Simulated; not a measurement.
Timings for Si215Bi: PBEsol and HSE06

The system is a supercell of composition Si215Bi. A run at the HSE06 level (216 atoms, 1×1×1 shifted k mesh) needed 8.6 min, on one NVIDIA GB200 GPU and 8 threads of an Arm Neoverse V2. Every run below took under ten minutes.

Cell: 216 atoms, edges of 16.298 Å, angles of 90°, 20.04 Å³ per atom. Single point with forces, populations and analysis of states, computed with an electronic-structure code. Settings: plane waves to 420 eV with PAW; a 1×1×1 shifted k mesh; spin-polarised; symmetry off. HSE06 took 8.6 min on one NVIDIA GB200 GPU and 8 threads of an Arm Neoverse V2. Result: largest force 0.095 eV/Å.

At one k point in this cell, the results of HSE06 may be off.

Starting cell: 216 atoms, edges of 16.298 Å, angles of 90°, 20.04 Å³ per atom. Its atoms' positions may differ from those above. Relaxation of the atoms, computed with an electronic-structure code. Further output: populations. Settings: plane waves to 420 eV with PAW; a 1×1×1 shifted k mesh; spin-polarised; symmetry off. PBEsol took 22 s on one NVIDIA GB200 GPU and 8 threads of an Arm Neoverse V2. Result: no gap.

The HSE06 run was launched with:
    dft run in.yaml --threads 8 --pin off --max-ram 118750MiB --runs-dir r --events-out ev --progress --plain --backend cuda --devices 0, --max-vram 170GiB

Each time is the wall time of a single run on a shared host, where other jobs can slow it. Other jobs may have used the GPU too. The program was a development build of December 2026, and later builds may differ in speed. With spin, its times can include a search for a lower state. Some runs may not have reached the lowest state. Results belong to these settings; their convergence is not shown here.
